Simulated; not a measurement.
# The cost of calculations on AlHI

AlHI (SMILES [AlH][I]) has 3 atoms, and is taken here as neutral and with spin multiplicity 2. A run at the CCSD(T)/def2-TZVPP level (106 basis functions) needed 80 s, on 2 threads of an Arm Neoverse V2. Every run below took under five minutes.

Neighbour distances: Al–I 2.39 Å, Al–H 1.56 Å. The geometry need not be a minimum. Single points with forces, computed with an electronic-structure code. Settings: def2-TZVPP (106 functions); unrestricted; core potential. Each run used 2 threads of an Arm Neoverse V2.
- PBE-D4: 1.3 s; energy −540.59993 hartree, dipole 0.43 D
- r²SCAN-D4: 3.1 s; energy −540.83963 hartree, dipole 0.50 D
- PBE0-D4: 1.8 s; energy −540.65023 hartree, dipole 0.57 D
- ωB97M-V: 7.0 s; energy −540.70823 hartree, dipole 0.78 D
- CCSD(T) (9 frozen orbitals): 80 s; energy −539.73822 hartree, correlation energy −0.54760 hartree

No ratio to PBE-D4 is drawn for the higher levels, because of different settings or searches for a lower state.

The CCSD(T) run was launched with `dft run in.yaml --threads 2 --pin off --events-out ev --progress --plain --max-ram 3481MiB`.

Each time is the wall time of a single run on a shared host, where other jobs can slow it. The times of the program are those of a development build of December 2026. Unless noted, its times include a search for a lower state from other starts. Results belong to these settings; their convergence is not shown here.
